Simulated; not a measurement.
# How long does r²SCAN take for LaTlSe2?

The system is a crystal of composition LaTlSe2. A run at the r²SCAN level (8 atoms, 6×6×6 k mesh) needed 38 s, on 2 threads of an Arm Neoverse V2. Every run below took under five minutes.

Cell: 8 atoms, space group I4_1/amd, edges of 7.839 Å, angles of 133.1°, 133.1° and 68.6°, 31.57 Å³ per atom. Single points with forces and stress, run with an electronic-structure code. Settings: a 6×6×6 k mesh; no spin polarisation. Each run used 2 threads of an Arm Neoverse V2.

| Method | Basis | Gap (eV) | Pressure (GPa) | Largest force (eV/Å) | Wall time | Notes |
| --- | --- | --- | --- | --- | --- | --- |
| PBE | PAW, 420 eV | 1.00 | 0.4 | 0.012 | 20 s | also bands on a path |
| r²SCAN | PAW, 500 eV | 1.20 | 0.0 | 0.004 | 38 s |  |

No cost ratio is given, since the runs differ in settings.

Starting cell: 8 atoms, space group I4_1/amd, edges of 7.689 Å, angles of 132.8°, 132.8° and 68.9°, 30.00 Å³ per atom. Relaxation of cell and atoms, run with an electronic-structure code. Settings: plane waves to 500 eV with PAW; a 6×6×6 k mesh; no spin polarisation. r²SCAN+rVV10 took 2.0 min on 4 threads of an Arm Neoverse V1. Result: relaxed volume 30.86 Å³/atom, gap 1.05 eV.

The r²SCAN run was launched with `dft run input.yaml --threads 2 --pin off --max-ram 3686MiB --backend cpu --events-out ev --progress --plain --runs-dir out`.

Times are wall-clock times, each measured once on a host shared with other jobs, which makes it rough. The times of the program are those of a development build of December 2026. Gaps are read on the k mesh, which can miss the band edges. The results hold for the settings shown, and need not be converged.
